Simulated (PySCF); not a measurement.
# The cost of calculations on C4H10Mg

C4H10Mg has 15 atoms, and is taken here as neutral and with spin multiplicity 1. A run at the CCSD(T)/def2-TZVP level (216 basis functions) took 12 min in PySCF, on 2 threads of an Intel Xeon 6975P-C (Granite Rapids).

Neighbour distances: Mg–C 2.10 to 2.38 Å, C–C 1.39 to 1.53 Å, Mg–H 1.80 Å, C–H 1.08 to 1.10 Å. The geometry comes from a search for a transition state. Single points, computed with PySCF 2.14.0. Settings: density fitting. Hardware for each run: 2 threads of an Intel Xeon 6975P-C (Granite Rapids).

| Method | Basis | Energy (hartree) | Correlation energy (hartree) | HOMO–LUMO gap (eV) | Dipole (D) | Wall time | Notes |
| --- | --- | --- | --- | --- | --- | --- | --- |
| PBE-D4 | def2-TZVPP (296 functions) | −358.15122 | – | 3.10 | 1.23 | 21 s |  |
| SVWN5 | def2-TZVPP (296 functions) | −356.03400 | – | 3.00 | 1.07 | 15 s |  |
| r²SCAN-D4 | def2-TZVPP (296 functions) | −358.37003 | – | 3.54 | 1.49 | 35 s |  |
| B3LYP-D4 | def2-TZVPP (296 functions) | −358.54663 | – | 4.53 | 1.54 | 14 s |  |
| PBE0-D4 | def2-TZVPP (296 functions) | −358.19457 | – | 4.91 | 1.58 | 15 s |  |
| ωB97M-V | def2-TZVPP (296 functions) | −358.37677 | – | 8.49 | 1.79 | 96 s |  |
| PBE-QIDH | def2-TZVPP (296 functions) | −358.11515 | – | – | – | 17 s | 6 frozen orbitals |
| MP2 | def2-TZVPP (296 functions) | −357.74792 | −0.89136 | – | – | 3.9 s | 6 frozen orbitals |
| CCSD(T) | def2-TZVP (216 functions) | −357.81284 | −0.95966 | – | – | 12 min | 6 frozen orbitals |

With matching settings and hardware, ωB97M-V/def2-TZVPP took about 4.6 times as long as PBE-D4/def2-TZVPP, PBE-QIDH/def2-TZVPP about 0.80 times and MP2/def2-TZVPP about 0.19 times. A ratio under one can come from fewer iterations or a quieter host. No ratio to PBE-D4/def2-TZVPP is drawn for CCSD(T)/def2-TZVP, since the runs differ in settings.

The CCSD(T)/def2-TZVP run was launched with `python input.py`.

Each time is the wall time of a single run on a host shared with other jobs, which makes it rough. The results hold for the settings shown, and need not be converged.
